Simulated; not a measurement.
SiH3SeO at 6 levels of theory: results, times and hardware

SiH3SeO has 6 atoms, and is taken here with a charge of −1 and with spin multiplicity 1. A run at the CCSD(T)/def2-TZVPPD level (196 basis functions) took 64 s, on 2 threads of an Intel Xeon Platinum 8488C (Sapphire Rapids). Every run below took under five minutes.

Neighbour distances: Se–O 1.94 Å, Si–O 1.88 Å, Si–H 1.54 to 1.55 Å, O–H 0.96 Å. Single points, run with an electronic-structure code. Settings: def2-TZVPPD (196 functions). Each one ran with 2 threads of an Intel Xeon Platinum 8488C (Sapphire Rapids).

Method     Energy (hartree)  Correlation energy (hartree)  HOMO–LUMO gap (eV)  Wall time  Notes
PBE-D4     −2767.53293       –                             –                   1.7 s
r²SCAN-D4  −2768.03809       –                             –                   3.1 s
B3LYP-D4   −2768.19178       –                             –                   2.8 s
PBE0-D4    −2767.63168       –                             3.63                2.6 s
ωB97M-V    −2767.94091       –                             –                   8.5 s
CCSD(T)    −2766.11285       −0.70189                      –                   64 s       15 frozen orbitals

With matching settings and hardware, r²SCAN-D4 took about 1.8 times as long as PBE-D4, ωB97M-V about 5.0 times and CCSD(T) about 38 times.

The CCSD(T) run was launched with:
    dft run in.yaml --threads 2 --pin off --events-out ev --progress --plain --max-ram 4352MiB

Times are wall-clock times, each measured once on a shared host, where other jobs can slow it. The times of the program are those of a development build of December 2026. Unless noted, its times include a search for a lower state from other starts. Results belong to these settings; their convergence is not shown here.
